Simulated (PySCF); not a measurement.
# C5H7NS at 2 levels of theory: results, times and hardware

C5H7NS (SMILES C=NC1=CCCS1) has 14 atoms, and is taken here as neutral and with spin multiplicity 1. An NMR calculation at the PBE0/pcSseg-1 level (161 basis functions) finished in 21 s in PySCF, on 1 thread of an Intel Xeon Platinum 8488C (Sapphire Rapids).

Neighbour distances: C–S 1.80 to 1.83 Å, C–N 1.26 to 1.36 Å, C–C 1.34 to 1.53 Å, C–H 1.08 to 1.10 Å. NMR calculations with field gradients, computed with PySCF 2.14.0 (with in-house routines). Settings: density fitting. Hardware for each run: 1 thread of an Intel Xeon Platinum 8488C (Sapphire Rapids).
- LC-ωPBE (def2-SVPD, 203 functions): 41 s; mean C shielding 99.5 ppm, mean H shielding 27.17 ppm, HOMO–LUMO gap 9.35 eV
- PBE0 (pcSseg-1, 161 functions; also a triplet excitation): 21 s; mean C shielding 82.8 ppm, mean H shielding 26.97 ppm, HOMO–LUMO gap 4.69 eV

No ratio is drawn from the two times, since the runs differ in settings.

Each time is the wall time of a single run on a shared host, where other jobs can slow it. The results hold for the settings shown, and need not be converged.
